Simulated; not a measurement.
How long does CCSD(T) take for C2H6BFOSi?

C2H6BFOSi (SMILES BC(=C)O[SiH2]F) has 12 atoms, and is taken here as neutral and with spin multiplicity 1. A run at the CCSD(T)/def2-TZVPP level (281 basis functions) finished in 3.8 min, on 4 threads of an Arm Neoverse V2.

Neighbour distances include: Si–F 1.59 Å, Si–O 1.64 Å, C–O 1.37 Å, C–C 1.34 Å. Single points, computed with an electronic-structure code. Hardware for each run: 4 threads of an Arm Neoverse V2.

Method     Basis                       Energy (hartree)  Correlation energy (hartree)  HOMO–LUMO gap (eV)  Dipole (D)  Wall time  Notes
PBE-D4     def2-TZVPP (281 functions)  −568.93996        –                             3.14                1.50        2.5 s      also forces
r²SCAN-D4  def2-TZVPP (281 functions)  −569.24573        –                             3.57                1.61        4.3 s      also forces
B3LYP-D4   def2-TZVPP (281 functions)  −569.46382        –                             4.78                1.70        4.5 s      also forces
PBE0-D4    def2-TZVPP (281 functions)  −568.98522        –                             5.20                –           2.9 s
ωB97X-V    def2-TZVPP (281 functions)  −569.28081        –                             9.62                –           7.5 s
B2PLYP     def2-TZVPP (281 functions)  −569.09839        –                             –                   –           6.5 s      10 frozen orbitals
MP2        def2-QZVPP (535 functions)  −568.46985        −1.09812                      –                   –           26 s       10 frozen orbitals
CCSD(T)    def2-TZVPP (281 functions)  −568.44965        −1.10083                      –                   –           3.8 min    10 frozen orbitals

With matching settings and hardware, r²SCAN-D4/def2-TZVPP took about 1.8 times as long as PBE-D4/def2-TZVPP, and B3LYP-D4/def2-TZVPP about 1.8 times. No ratio to PBE-D4/def2-TZVPP is drawn for the other higher levels, since the runs differ in settings.

The CCSD(T)/def2-TZVPP run was launched with:
    dft run in.yaml --threads 4 --pin off --events-out ev --progress --plain --max-ram 10444MiB

Each time is the wall time of a single run on a shared host, where other jobs can slow it. The times of the program are those of a development build of December 2026. Unless noted, its times include a search for a lower state from other starts. Results belong to these settings; their convergence is not shown here.
